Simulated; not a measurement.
# CH7BN2OSi: results and run times by method

CH7BN2OSi (SMILES NC1OB1N[SiH3]) has 13 atoms, and is taken here as neutral and with spin multiplicity 1. A run at the CCSD(T)/def2-TZVPP level (295 basis functions) took 16 min, on 4 threads of an Arm Neoverse V2.

Neighbour distances include: Si–N 1.74 Å, C–O 1.59 Å, C–N 1.38 Å, B–O 1.33 Å. Single points, run with an electronic-structure code. Hardware for each run: 4 threads of an Arm Neoverse V2.

| Method | Basis | Energy (hartree) | Correlation energy (hartree) | HOMO–LUMO gap (eV) | Dipole (D) | Wall time | Notes |
| --- | --- | --- | --- | --- | --- | --- | --- |
| LDA | def2-TZVPP (295 functions) | −538.31413 | – | 5.06 | – | 1.6 s |  |
| BLYP-D4 | def2-TZVPP (295 functions) | −541.50520 | – | 5.07 | – | 2.6 s |  |
| B97M-V | def2-TZVPP (295 functions) | −541.46222 | – | 5.57 | – | 11 s |  |
| r²SCAN-D4 | def2-TZVPP (295 functions) | −541.40307 | – | 5.81 | 1.06 | 6.0 s | also forces |
| HSE06-D4 | def2-TZVPP (295 functions) | −541.13861 | – | 6.47 | – | 4.2 s |  |
| LC-ωPBE | def2-TZVPP (295 functions) | −541.31343 | – | 12.07 | – | 3.2 s |  |
| PBE0-D4 | def2-TZVPP (295 functions) | −541.15881 | – | 7.24 | – | 3.6 s |  |
| PBE-QIDH | def2-TZVPP (295 functions) | −541.02891 | – | – | – | 7.5 s | 10 frozen orbitals |
| MP2 | def2-QZVPP (565 functions) | −540.63346 | −1.11451 | – | – | 32 s | 10 frozen orbitals |
| RPA@PBE | def2-TZVPP (295 functions) | −541.11564 | −1.69081 | – | – | 7.5 s | 10 frozen orbitals |
| CCSD(T) | def2-TZVPP (295 functions) | −540.62123 | −1.12331 | – | – | 16 min | 10 frozen orbitals |

At the same numerical settings on the same kind of machine, PBE-QIDH/def2-TZVPP took about 4.8 times as long as LDA/def2-TZVPP, RPA@PBE/def2-TZVPP about 4.8 times and CCSD(T)/def2-TZVPP about 610 times. No ratio to LDA/def2-TZVPP is drawn for r²SCAN-D4/def2-TZVPP or MP2/def2-QZVPP, since the runs differ in settings.

The CCSD(T)/def2-TZVPP run was launched with `dft run in.yaml --threads 4 --pin off --events-out ev --progress --plain --max-ram 10444MiB`.

Times are wall-clock times, each measured once on a host shared with other jobs, which makes it rough. The times of the program are those of a development build of December 2026. Unless noted, its times include a search for a lower state from other starts. The results hold for the settings shown, and need not be converged.
